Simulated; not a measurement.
# H3OF2 at 11 levels of theory: results, times and hardware

H3OF2 (SMILES FF.[OH3+]) has 6 atoms, and is taken here with a charge of +1 and with spin multiplicity 1. A run at the CCSD(T)/def2-TZVPPD level (171 basis functions) took 40 s, on 2 threads of an Arm Neoverse V1.

Neighbour distances: F–F 1.38 Å, O–H 0.98 to 1.00 Å. No bond of normal length joins H3O and F2, which come within 1.64 Å. Single points, computed with an electronic-structure code. Hardware for each run: 2 threads of an Arm Neoverse V1.

| Method | Basis | Energy (hartree) | Correlation energy (hartree) | HOMO–LUMO gap (eV) | Wall time | Notes |
| --- | --- | --- | --- | --- | --- | --- |
| BLYP-D4 | def2-TZVPPD (171 functions) | −276.33390 | – | – | 1.5 s |  |
| PBE-D4 | def2-TZVPPD (171 functions) | −276.09117 | – | – | 1.3 s |  |
| B97M-V | def2-TZVPPD (171 functions) | −276.25066 | – | – | 4.4 s |  |
| r²SCAN-D4 | def2-TZVPPD (171 functions) | −276.22911 | – | – | 2.4 s |  |
| HF | STO-3G (18 functions) | −271.32689 | – | – | 0.10 s |  |
| B3LYP-D4 | def2-TZVPPD (171 functions) | −276.35305 | – | – | 1.9 s |  |
| PBE0-D4 | def2-TZVPPD (171 functions) | −276.07857 | – | 8.21 | 1.6 s |  |
| ωB97M-V | def2-TZVPPD (171 functions) | −276.26891 | – | – | 5.5 s |  |
| B2PLYP | def2-TZVPPD (171 functions) | −276.19337 | – | – | 3.4 s | 3 frozen orbitals |
| MP2 | def2-QZVPPD (297 functions) | −275.97118 | −0.84369 | – | 9.5 s | 3 frozen orbitals |
| CCSD(T) | def2-TZVPPD (171 functions) | −275.93319 | −0.81689 | – | 40 s | 3 frozen orbitals |

At the same numerical settings on the same kind of machine, ωB97M-V/def2-TZVPPD took about 4.2 times as long as PBE-D4/def2-TZVPPD, B2PLYP/def2-TZVPPD about 2.6 times and CCSD(T)/def2-TZVPPD about 31 times. No ratio to PBE-D4/def2-TZVPPD is drawn for MP2/def2-QZVPPD, since the runs differ in settings.

The CCSD(T)/def2-TZVPPD run was launched with `dft run in.yaml --threads 2 --pin off --events-out ev --progress --plain --max-ram 5222MiB`.

Each time is the wall time of a single run on a shared host, where other jobs can slow it. The times of the program are those of a development build of December 2026. Unless noted, its times include a search for a lower state from other starts. Results belong to these settings; their convergence is not shown here.
